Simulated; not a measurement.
Ge2H2: results and run times by method

Ge2H2 has 4 atoms, and is taken here as neutral and with spin multiplicity 1. A run at the CCSD(T)/def2-TZVPP level (124 basis functions) took 6.5 s, on 4 threads of an Arm Neoverse V2, building on an earlier run.

Neighbour distances: Ge–Ge 2.36 Å, Ge–H 1.76 Å. Single points, run with an electronic-structure code. Settings: no search from other starts. Each run used 4 threads of an Arm Neoverse V2.

Method      Basis                       Energy (hartree)  Correlation energy (hartree)  HOMO–LUMO gap (eV)  Dipole (D)  Wall time  Notes
PBE-D4      def2-TZVP (108 functions)   −4154.54524       –                             2.19                –           0.55 s     started from an earlier run
revPBE-D4   def2-TZVP (108 functions)   −4154.86290       –                             2.23                –           0.50 s     started from an earlier run
r²SCAN-D4   def2-TZVP (108 functions)   −4155.14659       –                             2.50                0.52        1.6 s      started from an earlier run; also forces
HF          6-31G (58 functions)        −4151.13971       –                             8.49                –           0.30 s
BHLYP-D4    def2-TZVP (108 functions)   −4155.12619       –                             5.47                –           0.80 s     started from an earlier run
HSE06-D4    def2-TZVP (108 functions)   −4154.64559       –                             3.10                –           0.80 s     started from an earlier run
r²SCANh-D4  def2-TZVP (108 functions)   −4155.12956       –                             3.12                –           1.4 s      started from an earlier run
B2PLYP      def2-TZVP (108 functions)   −4154.42549       –                             –                   –           1.2 s      18 frozen orbitals; started from an earlier run
MP2         def2-TZVP (108 functions)   −4152.32179       −0.47877                      –                   –           0.55 s     18 frozen orbitals; started from an earlier run
RPA@PBE     def2-TZVP (108 functions)   −4152.54172       −0.74705                      –                   –           1.0 s      18 frozen orbitals; started from an earlier run
CCSD(T)     def2-TZVPP (124 functions)  −4152.36257       −0.51901                      –                   –           6.5 s      18 frozen orbitals; started from an earlier run

No ratio to PBE-D4/def2-TZVP is drawn for the higher levels, because of different settings or a start from an earlier run.

The CCSD(T)/def2-TZVPP run was launched with:
    dft run in.yaml --threads 4 --pin off --events-out ev --progress --plain --max-ram 3916MiB

Each time is the wall time of a single run on a shared host, where other jobs can slow it. The times of the program are those of a development build of December 2026. Results belong to these settings; their convergence is not shown here.
